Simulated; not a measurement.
# CH5AlO2 at 3 levels of theory: results, times and hardware

CH5AlO2 (SMILES C[O][AlH][OH]) has 9 atoms, and is taken here as neutral and with spin multiplicity 1. A run at the CCSD(T)/def2-TZVP level (160 basis functions) needed 32 s, on 2 threads of an Arm Neoverse V1. Every run below took under a minute.

Neighbour distances include: Al–O 1.69 to 1.70 Å, C–O 1.39 Å, Al–H 1.57 Å, O–H 0.96 Å. Single points, run with an electronic-structure code. Hardware for each run: 2 threads of an Arm Neoverse V1.

| Method | Basis | Energy (hartree) | Correlation energy (hartree) | HOMO–LUMO gap (eV) | Dipole (D) | Wall time | Notes |
| --- | --- | --- | --- | --- | --- | --- | --- |
| PBE0 | def2-TZVPD (205 functions) | −433.84703 | – | 7.74 | 1.97 | 5.4 s | also forces |
| CCSD(T) | def2-TZVP (160 functions) | −433.38279 | −0.77126 | – | – | 32 s | 8 frozen orbitals |

No cost ratio is given, since the runs differ in settings.

Another geometry was used too. Neighbour distances include: Al–O 1.64 to 1.65 Å, C–O 1.40 Å, Al–H 1.49 Å, O–H 0.95 Å. Single point, run with an electronic-structure code. Settings: def2-SVP (85 functions); no search from other starts. r²SCAN-D4 took 1.3 s on 2 threads of an Arm Neoverse V1. Result: energy −433.71606 hartree.

The CCSD(T)/def2-TZVP run was launched with `dft run input.yaml --threads 2 --pin off --max-ram 4350MiB --events-out events.jsonl --progress --plain --runs-dir runs`.

Times are wall-clock times, each measured once on a host shared with other jobs, which makes it rough. The program was a development build of December 2026, and later builds may differ in speed. Unless noted, its times include a search for a lower state from other starts. The results hold for the settings shown, and need not be converged.
